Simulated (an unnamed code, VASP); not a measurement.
# CsTl2H3 at 2 levels of theory: results, times and hardware

The system is a crystal of composition CsTl2H3. A relaxation of cell and atoms at the r²SCAN+rVV10 level (6 atoms, 6×6×6 k mesh) took 29 min in VASP, with 1 MPI rank on an AMD EPYC (Zen 5).

Starting cell: 6 atoms, space group P6/mmm, edges of 6.255, 6.255 and 3.654 Å, angles of 90°, 90° and 120°, 20.63 Å³ per atom. Relaxation of cell and atoms, run with VASP 6.6.1. Settings: plane waves to 550 eV with PAW (Cs_sv, H, Tl_d); a 6×6×6 k mesh; no spin polarisation. r²SCAN+rVV10 took 29 min with 1 MPI rank on an AMD EPYC (Zen 5). Result: relaxed volume 21.45 Å³/atom, no gap.

The time of r²SCAN+rVV10 includes a first relaxation with PBE, which took 4.6 min.

Starting cell: 12 atoms, space group P1, edges of 6.305, 6.231 and 7.450 Å, angles of 91.4°, 88.9° and 121.3°, 20.83 Å³ per atom. Relaxation of cell and atoms, run with the unnamed code. Further output: fields on a grid. Settings: plane waves to 420 eV with PAW; a 6×6×2 k mesh; no spin polarisation; PBEsol on one NVIDIA H100 GPU and 2 threads of an AMD EPYC 7R13 (Zen 3). Result: relaxed volume 24.71 Å³/atom, gap 0.42 eV.

Each step of the r²SCAN+rVV10 run was launched with `mpirun -np 1 vasp_std > vasp.out`.

Each time is the wall time of a single run on a host shared with other jobs, which makes it rough. The unnamed code was a development build of December 2026. Gaps are read on the k mesh, which can miss the band edges. The results hold for the settings shown, and need not be converged.
